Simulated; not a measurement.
# What r²SCAN and HSE06 cost for MgGa31N32

The system is a supercell of composition MgGa31N32 with a charge of +1 per cell. A run at the HSE06 level (64 atoms, 1×1×1 shifted k mesh) took 1.8 min, on one NVIDIA H100 GPU and 2 threads of an AMD EPYC 7R13 (Zen 3).

Cell: 64 atoms, edges of 8.996 Å, angles of 90°, 11.38 Å³ per atom. Single points with forces, populations and analysis of states, computed with an electronic-structure code. Settings: a 1×1×1 shifted k mesh; no spin polarisation; symmetry off. Hardware for each run: one NVIDIA H100 GPU and 2 threads of an AMD EPYC 7R13 (Zen 3).

| Method | Basis | Gap (eV) | Largest force (eV/Å) | Wall time |
| --- | --- | --- | --- | --- |
| r²SCAN | PAW, 500 eV | none | 0.042 | 21 s |
| HSE06 | PAW, 420 eV | 0.32 | 0.037 | 1.8 min |

No ratio is drawn from the two times, since the runs differ in settings. At one k point in this cell, the results of HSE06 may be off.

The HSE06 run was launched with `dft run in.yaml --threads 2 --pin off --max-ram 30400MiB --runs-dir r --events-out ev --progress --plain --backend cuda --devices 0, --max-vram 18GiB`.

Each time is the wall time of a single run on a shared host, where other jobs can slow it. Other jobs may have used the GPU too. The times of the program are those of a development build of December 2026. Gaps lie between the cell's highest filled and lowest empty level on the k mesh. The 1×1×1 mesh is coarse, and a denser one would cost more. Results belong to these settings; their convergence is not shown here.
